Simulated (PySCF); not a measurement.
C8H9F at 2 levels of theory: results, times and hardware

C8H9F (SMILES C#CC(=CC)C(C)=CF) has 18 atoms, and is taken here as neutral and with spin multiplicity 1. An NMR calculation at the PBE0/pcSseg-1 level (198 basis functions) needed 30 s in PySCF, on 1 thread of an Arm Neoverse V2. Every run below took under a minute.

Neighbour distances: C–F 1.35 Å, C–C 1.20 to 1.50 Å, C–H 1.05 to 1.09 Å. NMR calculations with field gradients, computed with PySCF 2.14.0 (with in-house routines). Settings: density fitting. Hardware for each run: 1 thread of an Arm Neoverse V2.

Method  Basis                     Mean C shielding (ppm)  Mean H shielding (ppm)  HOMO–LUMO gap (eV)  Wall time  Notes
BP86    pcseg-1 (171 functions)   100.4                   28.73                   3.89                34 s       also a triplet excitation
PBE0    pcSseg-1 (198 functions)  91.8                    28.67                   5.84                30 s

No ratio is drawn from the two times, since the runs differ in settings.

Each time is the wall time of a single run on a shared host, where other jobs can slow it. The results hold for the settings shown, and need not be converged.
